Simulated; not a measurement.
# The cost of calculations on C4H4N2SSi

C4H4N2SSi (SMILES N#Cc1scnc1[SiH3]) has 12 atoms, and is taken here as neutral and with spin multiplicity 1. A run at the CCSD(T)/def2-SVP level (140 basis functions) finished in 30 s, on 2 threads of an Intel Xeon Platinum 8488C (Sapphire Rapids). Every run below took under a minute.

Neighbour distances include: C–S 1.73 to 1.74 Å, Si–C 1.89 Å, C–N 1.17 to 1.37 Å, C–C 1.40 to 1.41 Å. Single points, computed with an electronic-structure code. Hardware for each run: 2 threads of an Intel Xeon Platinum 8488C (Sapphire Rapids).
- MP2 (def2-TZVPP, 326 functions; 16 frozen orbitals): 19 s; energy −950.54522 hartree, correlation energy −1.29936 hartree
- CCSD(T) (def2-SVP, 140 functions; 16 frozen orbitals): 30 s; energy −949.85266 hartree, correlation energy −1.14930 hartree

No ratio is drawn from the two times, since the runs differ in settings.

Another geometry was used too. Neighbour distances include: C–S 1.73 to 1.74 Å, Si–C 1.89 Å, C–N 1.15 to 1.35 Å, C–C 1.38 to 1.39 Å. Single point, computed with an electronic-structure code. Settings: def2-SVP (140 functions); no search from other starts. r²SCAN-D4 took 3.6 s on 2 threads of an Intel Xeon Platinum 8488C (Sapphire Rapids). Result: energy −951.37180 hartree, HOMO–LUMO gap 4.09 eV.

The CCSD(T)/def2-SVP run was launched with `dft run input.yaml --threads 2 --pin off --max-ram 5220MiB --events-out events.jsonl --progress --plain --runs-dir runs`.

Times are wall-clock times, each measured once on a shared host, where other jobs can slow it. The program was a development build of December 2026, and later builds may differ in speed. Unless noted, its times include a search for a lower state from other starts. The results hold for the settings shown, and need not be converged.
